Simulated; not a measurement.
# How long does CCSD(T) take for CH3AlB?

CH3AlB (SMILES [BH]1[CH2][Al]1) has 6 atoms, and is taken here as neutral and with spin multiplicity 2. A run at the CCSD(T)/def2-TZVPP level (146 basis functions) took 29 s, on 2 threads of an Arm Neoverse V2. Every run below took under a minute.

Neighbour distances include: Al–C 2.23 Å, Al–B 2.07 Å, B–C 1.45 Å, C–H 1.09 to 1.11 Å. Single points, computed with an electronic-structure code. Settings: def2-TZVPP (146 functions); unrestricted. Each one ran with 2 threads of an Arm Neoverse V2.

| Method | Energy (hartree) | Correlation energy (hartree) | Wall time | Notes |
| --- | --- | --- | --- | --- |
| PBE-D4 | −306.90281 | – | 2.0 s |  |
| r²SCAN-D4 | −307.06119 | – | 6.0 s |  |
| B3LYP-D4 | −307.16659 | – | 2.8 s |  |
| PBE0-D4 | −306.93291 | – | 2.8 s |  |
| ωB97M-V | −307.07546 | – | 9.0 s |  |
| CCSD(T) | −306.52892 | −0.37256 | 29 s | 7 frozen orbitals |

No ratio to PBE-D4 is drawn for the higher levels, because of different settings or searches for a lower state.

The CCSD(T) run was launched with `dft run in.yaml --threads 2 --pin off --events-out ev --progress --plain --max-ram 4352MiB`.

Each time is the wall time of a single run on a host shared with other jobs, which makes it rough. The program was a development build of December 2026, and later builds may differ in speed. Unless noted, its times include a search for a lower state from other starts. The results hold for the settings shown, and need not be converged.
